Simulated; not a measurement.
# RuF6: results and run times by method

RuF6 (SMILES [F][Ru]([F])([F])([F])([F])[F]) has 7 atoms, and is taken here as neutral and with spin multiplicity 1. A run at the CCSD(T)/def2-TZVPP level (242 basis functions) needed 71 s, on one NVIDIA H100 GPU and 2 threads of an AMD EPYC 7R13 (Zen 3).

Neighbour distances: Ru–F 1.81 Å. Single points, run with an electronic-structure code. Settings: core potential.

| Method | Basis | Energy (hartree) | Correlation energy (hartree) | HOMO–LUMO gap (eV) | Wall time | Hardware | Notes |
| --- | --- | --- | --- | --- | --- | --- | --- |
| LDA | def2-TZVPP (242 functions) | −690.31564 | – | – | 15 s | 2 threads, AMD EPYC 7R13 (Zen 3) |  |
| revPBE-D4 | def2-TZVPP (242 functions) | −694.10211 | – | – | 25 s | 2 threads, AMD EPYC 7R13 (Zen 3) |  |
| B97M-V | def2-TZVPP (242 functions) | −693.98510 | – | – | 40 s | 2 threads, AMD EPYC 7R13 (Zen 3) |  |
| r²SCAN-D4 | def2-TZVPP (242 functions) | −694.02485 | – | – | 34 s | 2 threads, AMD EPYC 7R13 (Zen 3) | also forces |
| BHLYP-D4 | def2-TZVPP (242 functions) | −693.73765 | – | 4.99 | 40 s | 2 threads, AMD EPYC 7R13 (Zen 3) |  |
| HSE06-D4 | def2-TZVPP (242 functions) | −693.55235 | – | 1.28 | 44 s | 2 threads, AMD EPYC 7R13 (Zen 3) |  |
| PBE0-D4 | def2-TZVPP (242 functions) | −693.57580 | – | 2.08 | 30 s | 2 threads, AMD EPYC 7R13 (Zen 3) |  |
| B2PLYP | def2-TZVPP (242 functions) | −693.77538 | – | – | 57 s | 2 threads, AMD EPYC 7R13 (Zen 3) | 6 frozen orbitals |
| MP2 | def2-QZVPP (430 functions) | −693.28287 | −2.51697 | – | 37 s | 1 × NVIDIA H100 + 2 threads, AMD EPYC 7R13 (Zen 3) | 6 frozen orbitals |
| CCSD(T) | def2-TZVPP (242 functions) | −693.05046 | −2.32528 | – | 71 s | 1 × NVIDIA H100 + 2 threads, AMD EPYC 7R13 (Zen 3) | 6 frozen orbitals |

On like hardware and at like settings, B97M-V/def2-TZVPP took about 1.6 times as long as revPBE-D4/def2-TZVPP, PBE0-D4/def2-TZVPP about 1.2 times and B2PLYP/def2-TZVPP about 2.3 times. No ratio to revPBE-D4/def2-TZVPP is drawn for r²SCAN-D4/def2-TZVPP, MP2/def2-QZVPP or CCSD(T)/def2-TZVPP, since the runs differ in hardware or settings. A busy host probably lengthened the runs of MP2/def2-QZVPP and CCSD(T)/def2-TZVPP.

The CCSD(T)/def2-TZVPP run was launched with `dft run in.yaml --threads 2 --pin off --events-out ev --progress --plain --max-ram 32768MiB --backend cuda --devices 0, --max-vram 18GiB`.

Each time is the wall time of a single run on a host shared with other jobs, which makes it rough. Other jobs may have used the GPU too. The times of the program are those of a development build of December 2026. Unless noted, its times include a search for a lower state from other starts. Results belong to these settings; their convergence is not shown here.
